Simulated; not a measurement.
# What PBE and PBE0 cost for C4H7B

C4H7B has 12 atoms, and is taken here as neutral and with spin multiplicity 3, which need not be its ground state. A run at the PBE0-D4/def2-TZVP level (197 basis functions) took 18 s, on 4 threads of an Arm Neoverse V1. Every run below took under a minute.

Neighbour distances: C–C 1.22 Å, B–C 1.53 to 1.57 Å, C–H 1.08 to 1.11 Å. Single points, computed with an electronic-structure code. Settings: def2-TZVP (197 functions); unrestricted; no search from other starts. Each run used 4 threads of an Arm Neoverse V1.

| Method | Energy (hartree) | Wall time | Notes |
| --- | --- | --- | --- |
| PBE-D4 | −181.10213 | 4.6 s | started from an earlier run |
| r²SCAN-D4 | −181.24211 | 15 s | started from an earlier run |
| PBE0-D4 | −181.12158 | 18 s |  |

No ratio to PBE-D4 is drawn for r²SCAN-D4 or PBE0-D4, because of different settings or a start from an earlier run.

The PBE0-D4 run was launched with `dft run in.yaml --threads 4 --pin off --events-out ev --progress --plain --max-ram 3916MiB`.

Times are wall-clock times, each measured once on a host shared with other jobs, which makes it rough. The program was a development build of December 2026, and later builds may differ in speed. Results belong to these settings; their convergence is not shown here.
